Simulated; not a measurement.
# Timings for GeNH2S: r²SCAN, CCSD(T) and more

GeNH2S (SMILES [NH2+]1[S+]=[Ge-]1) has 5 atoms, and is taken here with a charge of +1 and with spin multiplicity 1. A run at the CCSD(T)/def2-TZVPP level (149 basis functions) took 93 s, on 1 thread of an AMD EPYC (Zen 3).

Neighbour distances: Ge–S 2.23 Å, Ge–N 2.11 Å, N–S 1.80 Å, N–H 1.03 Å. Single points, computed with an electronic-structure code. Hardware for each run: 1 thread of an AMD EPYC (Zen 3).

| Method | Basis | Energy (hartree) | Correlation energy (hartree) | HOMO–LUMO gap (eV) | Wall time | Notes |
| --- | --- | --- | --- | --- | --- | --- |
| PBE0 | def2-TZVPD (155 functions) | −2530.46731 | – | 5.11 | 15 s | also forces |
| CCSD(T) | def2-TZVPP (149 functions) | −2528.95039 | −0.64554 | – | 93 s | 15 frozen orbitals |

No cost ratio is given, since the runs differ in settings.

Another geometry was used too. Neighbour distances: Ge–S 2.17 Å, Ge–N 2.10 Å, N–S 1.81 Å, N–H 1.02 Å. Single point, computed with an electronic-structure code. Settings: def2-SVP (74 functions); no search from other starts. r²SCAN-D4 took 4.5 s on 1 thread of an AMD EPYC (Zen 3). Result: energy −2530.39703 hartree.

The CCSD(T)/def2-TZVPP run was launched with `dft run input.yaml --threads 1 --pin off --max-ram 2610MiB --events-out events.jsonl --progress --plain --runs-dir runs`.

Times are wall-clock times, each measured once on a shared host, where other jobs can slow it. The program was a development build of December 2026, and later builds may differ in speed. Unless noted, its times include a search for a lower state from other starts. Results belong to these settings; their convergence is not shown here.
